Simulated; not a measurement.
# Sn32C32H at 2 levels of theory: results, times and hardware

The system is a supercell of composition Sn32C32H with a charge of +1 per cell. A run at the HSE06 level (65 atoms, 1×1×1 shifted k mesh) took 55 s, on one NVIDIA H100 GPU and 2 threads of an AMD EPYC 7R13 (Zen 3). Every run below took under a minute.

Cell: 65 atoms, edges of 10.068 Å, angles of 90°, 15.70 Å³ per atom. Single point with forces, populations and analysis of states, computed with an electronic-structure code. Settings: plane waves to 420 eV with PAW; a 1×1×1 shifted k mesh; no spin polarisation; symmetry off. HSE06 took 55 s on one NVIDIA H100 GPU and 2 threads of an AMD EPYC 7R13 (Zen 3). Result: gap 2.40 eV, largest force 0.454 eV/Å.

Starting cell: 65 atoms, edges of 10.068 Å, angles of 90°, 15.70 Å³ per atom. Its atoms' positions may differ from those above. Relaxation of the atoms, run with an electronic-structure code. Further output: populations. Settings: plane waves to 420 eV with PAW; a 1×1×1 shifted k mesh; no spin polarisation; symmetry off. PBEsol took 14 s on one NVIDIA H100 GPU and 2 threads of an AMD EPYC 7R13 (Zen 3). Result: gap 1.59 eV.

The HSE06 run was launched with `dft run in.yaml --threads 2 --pin off --max-ram 30400MiB --runs-dir r --events-out ev --progress --plain --backend cuda --devices 0, --max-vram 18GiB`.

Each time is the wall time of a single run on a host shared with other jobs, which makes it rough. Other jobs may have used the GPU too. The program was a development build of December 2026, and later builds may differ in speed. Gaps lie between the cell's highest filled and lowest empty level on the k mesh. The results hold for the settings shown, and need not be converged.
